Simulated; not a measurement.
What PBE and CCSD(T) cost for CH4AlS

CH4AlS has 7 atoms, and is taken here with a charge of −1 and with spin multiplicity 1. A run at the CCSD(T)/def2-TZVPPD level (204 basis functions) took 42 s, on 2 threads of an Intel Xeon Platinum 8259CL (Cascade Lake). Every run below took under five minutes.

Neighbour distances include: Al–S 2.29 Å, Al–C 1.82 Å, S–H 1.34 Å, Al–H 1.62 Å. Single points, run with an electronic-structure code. Settings: def2-TZVPPD (204 functions). Each one ran with 2 threads of an Intel Xeon Platinum 8259CL (Cascade Lake).

Method     Energy (hartree)  Correlation energy (hartree)  HOMO–LUMO gap (eV)  Wall time  Notes
PBE-D4     −680.84622        –                             –                   3.5 s
r²SCAN-D4  −681.12969        –                             –                   6.0 s
B3LYP-D4   −681.26563        –                             –                   4.5 s
PBE0-D4    −680.90540        –                             3.21                5.5 s
ωB97M-V    −681.14106        –                             –                   12 s
CCSD(T)    −680.21119        −0.51809                      –                   42 s       11 frozen orbitals

On like hardware and at like settings, r²SCAN-D4 took about 1.7 times as long as PBE-D4, ωB97M-V about 3.3 times and CCSD(T) about 12 times.

Neighbour distances at the start include: Al–S 2.31 Å, Al–C 1.89 Å, S–H 1.32 Å, Al–H 1.63 Å. Geometry optimisations, run with an electronic-structure code.

Method     Basis                       Energy (hartree)  Wall time  Hardware
PBE-D4     def2-SVP (70 functions)     −680.56112        88 s       1 thread, Intel Xeon at 2.5 GHz (Skylake/Cascade Lake)
r²SCAN-D4  def2-SVP (70 functions)     −680.85219        24 s       1 thread, AMD EPYC 9R45 (Zen 5)
PBE0-D4    def2-TZVPD (162 functions)  −680.90480        40 s       2 threads, Arm Neoverse V2

No ratio to PBE-D4/def2-SVP is drawn for r²SCAN-D4/def2-SVP or PBE0-D4/def2-TZVPD, since the runs differ in hardware or settings. A busy host probably lengthened the run of PBE-D4/def2-SVP.

The CCSD(T)/def2-TZVPPD run was launched with:
    dft run in.yaml --threads 2 --pin off --events-out ev --progress --plain --max-ram 4352MiB

Times are wall-clock times, each measured once on a host shared with other jobs, which makes it rough. The times of the program are those of a development build of December 2026. Unless noted, its times include a search for a lower state from other starts. Results belong to these settings; their convergence is not shown here.
